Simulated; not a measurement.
# Timings for Ta2MnSb2O: PBE and r²SCAN

The system is a crystal of composition Ta2MnSb2O. A run at the r²SCAN level (6 atoms, 8×8×4 k mesh) needed 4.5 min, on 1 thread of an Arm Neoverse N1. Every run below took under ten minutes.

Cell: 6 atoms, space group P4/mmm, edges of 4.102, 4.102 and 7.857 Å, angles of 90°, 22.04 Å³ per atom. Single points with forces, stress and populations, computed with an electronic-structure code. Settings: an 8×8×4 k mesh; spin-polarised. Each run used 1 thread of an Arm Neoverse N1.
- PBE (plane waves to 420 eV with PAW; also bands on a path, DOS, Bader charges and fields on a grid): 5.8 min; no gap, pressure 0.0 GPa, largest force 0.001 eV/Å, net moment 5.09 μB
- r²SCAN (plane waves to 500 eV with PAW): 4.5 min; no gap, pressure −1.0 GPa, largest force 0.446 eV/Å, net moment 5.58 μB

No ratio is drawn from the two times, since the runs differ in settings.

The r²SCAN run was launched with `dft run input.yaml --threads 1 --pin off --max-ram 2560MiB --backend cpu --events-out ev --progress --plain --runs-dir out`.

Times are wall-clock times, each measured once on a shared host, where other jobs can slow it. The times of the program are those of a development build of December 2026. With spin, its times can include a search for a lower state. Some runs may not have reached the lowest state. The results hold for the settings shown, and need not be converged.
